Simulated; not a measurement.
# The cost of calculations on CH6FSi2

CH6FSi2 (SMILES C[SiH](F)[SiH2-]) has 10 atoms, and is taken here with a charge of −1 and with spin multiplicity 1. A run at the CCSD(T)/def2-SVPD level (139 basis functions) finished in 19 s, on 2 threads of an Arm Neoverse V2. Every run below took under a minute.

Neighbour distances include: Si–Si 2.34 Å, Si–F 1.72 Å, Si–C 1.92 Å, Si–H 1.53 to 1.55 Å. Single points, computed with an electronic-structure code. Each one ran with 2 threads of an Arm Neoverse V2.
- PBE0 (def2-TZVPD, 217 functions; also forces): 6.9 s; energy −720.31726 hartree, HOMO–LUMO gap 4.53 eV
- MP2 (def2-TZVPPD, 275 functions; 12 frozen orbitals): 7.5 s; energy −719.50378 hartree, correlation energy −0.70218 hartree
- CCSD(T) (def2-SVPD, 139 functions; 12 frozen orbitals): 19 s; energy −719.08679 hartree, correlation energy −0.65026 hartree

No ratio to PBE0/def2-TZVPD is drawn for MP2/def2-TZVPPD or CCSD(T)/def2-SVPD, since the runs differ in settings.

Another geometry was used too. Neighbour distances include: Si–Si 2.23 Å, Si–F 1.70 Å, Si–C 1.90 Å, Si–H 1.49 to 1.50 Å. Single point, run with an electronic-structure code. Settings: def2-SVPD (139 functions); no search from other starts. r²SCAN-D4 took 2.6 s on 2 threads of an Arm Neoverse V2. Result: energy −720.22085 hartree.

The CCSD(T)/def2-SVPD run was launched with `dft run input.yaml --threads 2 --pin off --max-ram 4350MiB --events-out events.jsonl --progress --plain --runs-dir runs`.

Each time is the wall time of a single run on a host shared with other jobs, which makes it rough. The program was a development build of December 2026, and later builds may differ in speed. Unless noted, its times include a search for a lower state from other starts. The results hold for the settings shown, and need not be converged.
